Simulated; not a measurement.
# Timings for C2H7NSSi: r²SCAN, CCSD(T) and more

C2H7NSSi (SMILES N=CCS[SiH3]) has 12 atoms, and is taken here as neutral and with spin multiplicity 1. A run at the CCSD(T)/def2-SVP level (113 basis functions) finished in 6.9 s, on 2 threads of an Intel Xeon Platinum 8488C (Sapphire Rapids). Every run below took under ten seconds.

Neighbour distances include: Si–S 2.17 Å, C–S 1.86 Å, C–N 1.27 Å, C–C 1.50 Å. Single points, computed with an electronic-structure code. Each one ran with 2 threads of an Intel Xeon Platinum 8488C (Sapphire Rapids).

| Method | Basis | Energy (hartree) | Correlation energy (hartree) | Wall time | Notes |
| --- | --- | --- | --- | --- | --- |
| MP2 | def2-TZVPP (275 functions) | −821.63415 | −0.83731 | 6.3 s | 13 frozen orbitals |
| CCSD(T) | def2-SVP (113 functions) | −821.15764 | −0.75618 | 6.9 s | 13 frozen orbitals |

No cost ratio is given, since the runs differ in settings.

Another geometry was used too. Neighbour distances include: Si–S 2.15 Å, C–S 1.84 Å, C–N 1.26 Å, C–C 1.48 Å. Single point, run with an electronic-structure code. Settings: def2-SVP (113 functions); no search from other starts. r²SCAN-D4 took 1.6 s on 2 threads of an Intel Xeon Platinum 8488C (Sapphire Rapids). Result: energy −822.39913 hartree.

The CCSD(T)/def2-SVP run was launched with `dft run input.yaml --threads 2 --pin off --max-ram 4350MiB --events-out events.jsonl --progress --plain --runs-dir runs`.

Times are wall-clock times, each measured once on a host shared with other jobs, which makes it rough. The program was a development build of December 2026, and later builds may differ in speed. Unless noted, its times include a search for a lower state from other starts. Results belong to these settings; their convergence is not shown here.
